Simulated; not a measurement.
C2H6CuIn: results and run times by method

C2H6CuIn has 10 atoms, and is taken here as neutral and with spin multiplicity 3, which need not be its ground state. A run at the PBE0/def2-TZVPD level (232 basis functions) finished in 34 s, on 2 threads of an Arm Neoverse V2. Every run below took under a minute.

Neighbour distances: Cu–In 2.48 Å, Cu–C 1.94 to 1.99 Å, C–H 1.10 to 1.11 Å. Single point, run with an electronic-structure code. Settings: def2-TZVPD (232 functions); unrestricted; core potential. PBE0 took 34 s on 2 threads of an Arm Neoverse V2. Result: energy −1910.08580 hartree.

Another geometry was used too. Neighbour distances: Cu–In 2.57 Å, Cu–C 1.97 Å, C–H 1.09 to 1.11 Å. Single point, computed with an electronic-structure code. Settings: def2-SVP (115 functions); unrestricted; no search from other starts; core potential. r²SCAN-D4 took 5.7 s on 2 threads of an Arm Neoverse V2. Result: energy −1910.10566 hartree.

The PBE0/def2-TZVPD run was launched with:
    dft run input.yaml --threads 2 --pin off --max-ram 4350MiB --events-out events.jsonl --progress --plain --runs-dir runs

Each time is the wall time of a single run on a shared host, where other jobs can slow it. The program was a development build of December 2026, and later builds may differ in speed. Unless noted, its times include a search for a lower state from other starts. The results hold for the settings shown, and need not be converged.
